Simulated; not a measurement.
# The cost of calculations on Hf30ZnO64

The system is a supercell of composition Hf30ZnO64 with a charge of −4 per cell. A run at the HSE06 level (95 atoms, 1×1×1 k mesh) needed 19 s, on one NVIDIA H100 GPU and 4 threads of an AMD EPYC 7R13 (Zen 3). Every run below took under a minute.

Cell: 95 atoms, edges of 10.323, 10.425 and 10.705 Å, angles of 90°, 99.7° and 90°, 11.96 Å³ per atom. Single points with forces, run with an electronic-structure code. Settings: no spin polarisation. Each run used one NVIDIA H100 GPU and 4 threads of an AMD EPYC 7R13 (Zen 3).
- PBE (plane waves to 420 eV with PAW (an earlier set); 1×1×1 shifted mesh): 3.1 s; gap 3.17 eV, largest force 0.034 eV/Å
- r²SCAN (plane waves to 500 eV with PAW (an earlier set); 1×1×1 mesh): 3.3 s; gap 3.64 eV, largest force 0.347 eV/Å
- HSE06 (plane waves to 420 eV with PAW (an earlier set); 1×1×1 mesh): 19 s; gap 5.04 eV, largest force 0.952 eV/Å

No ratio to PBE is drawn for r²SCAN or HSE06, since the runs differ in settings.

Times are wall-clock times, each measured once on a host shared with other jobs, which makes it rough. Other jobs may have used the GPU too. The times of the program are those of a development build of December 2026. Gaps lie between the cell's highest filled and lowest empty level on the k mesh. Results belong to these settings; their convergence is not shown here.
